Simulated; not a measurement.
# Cu4P4H12Cl4: results and run times by method

Cu4P4H12Cl4 has 24 atoms, and is taken here as neutral and with spin multiplicity 1. A run at the B3LYP/def2-SVP level (328 basis functions) took 52 s, on 4 threads of an Arm Neoverse V1. Every run below took under a minute.

Neighbour distances: Cu–Cu 2.63 Å, Cu–Cl 2.43 to 2.45 Å, Cu–P 2.23 Å, P–H 1.44 Å. Single points, computed with an electronic-structure code. Settings: no search from other starts. Each run used 4 threads of an Arm Neoverse V1.
- PBE-D4 (def2-SVP, 328 functions; started from an earlier run): 18 s; energy −9771.60558 hartree, HOMO–LUMO gap 3.06 eV
- r²SCAN-D4 (def2-SVP, 328 functions; started from an earlier run; also forces): 49 s; energy −9773.75606 hartree, HOMO–LUMO gap 3.54 eV, dipole 0.01 D
- HF (6-31G, 236 functions): 22 s; energy −9762.37844 hartree, HOMO–LUMO gap 11.95 eV
- B3LYP (def2-SVP, 328 functions; also forces): 52 s; energy −9774.25969 hartree, dipole 0.02 D
- PBE0-D4 (def2-SVP, 328 functions; started from an earlier run): 43 s; energy −9771.90662 hartree, HOMO–LUMO gap 5.56 eV

No ratio to PBE-D4/def2-SVP is drawn for r²SCAN-D4/def2-SVP, B3LYP/def2-SVP or PBE0-D4/def2-SVP, because of different settings or a start from an earlier run.

The B3LYP/def2-SVP run was launched with `dft run in.yaml --threads 4 --pin off --events-out ev --progress --plain --max-ram 6963MiB`.

Times are wall-clock times, each measured once on a host shared with other jobs, which makes it rough. The program was a development build of December 2026, and later builds may differ in speed. The results hold for the settings shown, and need not be converged.
